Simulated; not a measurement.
# What HF and r²SCAN cost for BSiH4F

BSiH4F (SMILES F[BH2-][SiH2+]) has 7 atoms, and is taken here as neutral and with spin multiplicity 1. A run at the r²SCAN-D4/def2-SVP level (66 basis functions) needed 8.8 s, on 1 thread of an Intel Xeon at 2.5 GHz (Skylake/Cascade Lake). Every run below took under ten seconds.

Neighbour distances: B–Si 1.98 Å, B–F 1.43 Å, Si–H 1.48 Å, B–H 1.20 Å. Single points, run with an electronic-structure code. Each run used 1 thread of an Intel Xeon at 2.5 GHz (Skylake/Cascade Lake).

| Method | Basis | Energy (hartree) | Wall time | Notes |
| --- | --- | --- | --- | --- |
| r²SCAN-D4 | def2-SVP (66 functions) | −416.26011 | 8.8 s | no search from other starts |
| HF | STO-3G (23 functions) | −410.27720 | 1.3 s |  |

No ratio is drawn from the two times, since the runs differ in settings. A busy host probably lengthened the run of r²SCAN-D4/def2-SVP.

The r²SCAN-D4/def2-SVP run was launched with `dft run input.yaml --threads 1 --pin off --max-ram 2610MiB --events-out events.jsonl --progress --plain --runs-dir runs`.

Each time is the wall time of a single run on a host shared with other jobs, which makes it rough. The program was a development build of December 2026, and later builds may differ in speed. Unless noted, its times include a search for a lower state from other starts. The results hold for the settings shown, and need not be converged.
